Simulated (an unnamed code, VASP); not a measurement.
# What HSE06 cost for AlH3

The system is a crystal of composition AlH3. A run at the HSE06 level (8 atoms, 6×6×6 k mesh) took 13 min in VASP, with 1 MPI rank on an Intel Xeon 6975P-C (Granite Rapids).

Cell: 8 atoms, space group R-3c, edges of 4.656 Å, angles of 55.6°, 8.01 Å³ per atom. Single points with forces and stress, computed with VASP 6.6.1. Settings: plane waves to 520 eV with PAW (Al, H); no spin polarisation.
- PBEsol (9×9×9 mesh): 29 s with 1 MPI rank on an Intel Xeon 6975P-C (Granite Rapids); gap 2.39 eV, pressure −0.1 GPa, largest force 0.001 eV/Å
- r²SCAN (9×9×9 mesh): 2.9 min with 1 MPI rank on an Intel Xeon 6975P-C (Granite Rapids); gap 3.23 eV, pressure −1.3 GPa, largest force 0.183 eV/Å
- HSE06 (6×6×6 mesh; PRECFOCK = Fast; also fields on a grid): 13 min with 1 MPI rank on an Intel Xeon 6975P-C (Granite Rapids); gap 3.65 eV, pressure −1.0 GPa, largest force 0.130 eV/Å
- PBE0 (6×6×6 mesh; PRECFOCK = Fast): 23 min with 1 MPI rank on an AMD EPYC 9R14 (Zen 4); gap 4.36 eV, pressure −1.1 GPa, largest force 0.127 eV/Å

No ratio to PBEsol is drawn for r²SCAN, HSE06 or PBE0, since the runs differ in hardware or settings. The gap is 0.84 eV wider with r²SCAN than with PBEsol. The times of HSE06 and PBE0 include a first step with PBE, which took 12 s and 22 s.

Starting cell: 8 atoms, space group R-3c, edges of 4.660 Å, angles of 56.4°, 8.21 Å³ per atom. Relaxations of cell and atoms, computed with the unnamed code. Settings: a 6×6×6 k mesh; no spin polarisation.
- PBE (plane waves to 420 eV with PAW (an earlier set); also fields on a grid): relaxed volume 8.61 Å³/atom, gap 2.16 eV
- r²SCAN (plane waves to 500 eV with PAW (an earlier set)): relaxed volume 8.33 Å³/atom, gap 3.05 eV

Each step of the HSE06 run was launched with `mpirun -np 1 vasp_std > vasp.out`.

Times are wall-clock times, each measured once on a host shared with other jobs, which makes it rough. The unnamed code was a development build of December 2026. Gaps are read on the k mesh, which can miss the band edges. The results hold for the settings shown, and need not be converged.
